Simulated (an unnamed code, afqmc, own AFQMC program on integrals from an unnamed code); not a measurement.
Timings for GeH4: PBE, full CI and more

GeH4 has 5 atoms, and is taken here with a charge of +1 and with spin multiplicity 4, which need not be its ground state. A run at the full CI/cc-pVDZ level (47 basis functions) finished in 41 s in the unnamed code, on one NVIDIA H100 GPU and 2 threads of an AMD EPYC 7R13 (Zen 3).

Neighbour distances: Ge–H 1.57 Å. Single points, computed with the unnamed code.

Method    Basis                   Energy (hartree)  Correlation energy (hartree)  Wall time  Hardware                                            Notes
LDA       cc-pVDZ (47 functions)  −2075.47652       –                             1.1 s      1 thread, AMD EPYC 7R13 (Zen 3)                     unrestricted
PBE       cc-pVDZ (47 functions)  −2078.36851       –                             2.0 s      1 thread, AMD EPYC 7R13 (Zen 3)                     unrestricted
r²SCAN    cc-pVDZ (47 functions)  −2078.67890       –                             3.9 s      1 thread, AMD EPYC 7R13 (Zen 3)                     unrestricted
HF        cc-pVDZ (47 functions)  −2077.01754       –                             0.70 s     1 thread, AMD EPYC 7R13 (Zen 3)                     unrestricted
B3LYP     cc-pVDZ (47 functions)  −2078.73542       –                             1.6 s      1 thread, AMD EPYC 7R13 (Zen 3)                     unrestricted
PBE0      cc-pVDZ (47 functions)  −2078.42347       –                             1.5 s      1 thread, AMD EPYC 7R13 (Zen 3)                     unrestricted
ωB97M-V   cc-pVDZ (47 functions)  −2078.53926       –                             5.5 s      1 thread, AMD EPYC 7R13 (Zen 3)                     unrestricted
B2PLYP    cc-pVDZ (47 functions)  −2078.25428       –                             1.6 s      1 thread, AMD EPYC 7R13 (Zen 3)                     14 frozen orbitals; unrestricted
RPA@PBE   cc-pVDZ (47 functions)  −2077.19470       −0.20618                      2.7 s      1 thread, AMD EPYC 7R13 (Zen 3)                     14 frozen orbitals; unrestricted
CCSD(T)   cc-pVDZ (47 functions)  −2077.11987       −0.10232                      2.8 s      1 thread, AMD EPYC 7R13 (Zen 3)                     14 frozen orbitals; unrestricted
CCSD(T)   cc-pVTZ (99 functions)  −2077.21536       −0.12145                      7.5 s      1 thread, AMD EPYC 7R13 (Zen 3)                     14 frozen orbitals; unrestricted
CCSDT(Q)  cc-pVDZ (47 functions)  −2077.12083       −0.10328                      6.5 s      1 thread, AMD EPYC 7R13 (Zen 3)                     14 frozen orbitals; unrestricted
CCSDTQ    cc-pVDZ (47 functions)  −2077.12085       −0.10331                      21 s       1 × NVIDIA H100 + 2 threads, AMD EPYC 7R13 (Zen 3)  14 frozen orbitals; unrestricted
full CI   cc-pVDZ (47 functions)  −2077.12057       –                             41 s       1 × NVIDIA H100 + 2 threads, AMD EPYC 7R13 (Zen 3)  14 frozen orbitals; restricted open-shell

No ratio to PBE/cc-pVDZ is drawn for the higher levels, because of different hardware or settings or searches for a lower state. CCSDTQ/cc-pVDZ lies 0.98 millihartree below CCSD(T)/cc-pVDZ.

The geometry is the same as above. Single point, computed with afqmc (an in-house AFQMC program). Settings: 6-31G (35 functions); unrestricted; 7 correlated electrons; integrals made beforehand. AFQMC/HF (phaseless, with the HF trial state; statistical error 0.62 millihartree) result: energy −2076.73806 hartree.

The full CI/cc-pVDZ run was launched with:
    dft run in.yaml --threads 2 --pin off --events-out ev --progress --plain --max-ram 24576MiB --backend cuda --devices 0, --max-vram 18GiB

Times are wall-clock times, each measured once on a host shared with other jobs, which makes it rough. Other jobs may have used the GPU too. The times of the unnamed code are those of a development build of December 2026. Unless noted, its times include a search for a lower state from other starts. Results belong to these settings; their convergence is not shown here.
